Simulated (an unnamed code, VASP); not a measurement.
Timings for H17O8Cl: PBE and r²SCAN

The system is a disordered cell of composition H17O8Cl. A run at the r²SCAN level (26 atoms, 1×1×1 k mesh) needed 69 s in VASP, with 1 MPI rank on an Intel Xeon 6975P-C (Granite Rapids).

Starting cell: 26 atoms, edges of 6.627 Å, angles of 90°, 11.19 Å³ per atom. Relaxation of the atoms, run with the unnamed code. Settings: plane waves to 420 eV with PAW; a 1×1×1 k mesh; no spin polarisation; PBE-D3(BJ). Result: gap 4.67 eV.

Another structure of this composition: 26 atoms, edges of 6.398 Å, angles of 90°, 10.07 Å³ per atom. Single point with forces, stress and fields on a grid, computed with VASP 6.6.1. Settings: plane waves to 520 eV with PAW (Cl, H, O); a 1×1×1 k mesh; no spin polarisation. r²SCAN took 69 s with 1 MPI rank on an Intel Xeon 6975P-C (Granite Rapids). Result: pressure −0.2 GPa, largest force 2.053 eV/Å.

The forces show that the atoms are well away from equilibrium. The time of r²SCAN includes a first step with PBE, which took 14 s.

Each step of the r²SCAN run was launched with:
    mpirun -np 1 vasp_gam > vasp.out

Each time is the wall time of a single run on a host shared with other jobs, which makes it rough. The unnamed code was a development build of December 2026. Gaps lie between the cell's highest filled and lowest empty level on the k mesh. The 1×1×1 mesh is coarse, and a denser one would cost more. The results hold for the settings shown, and need not be converged.
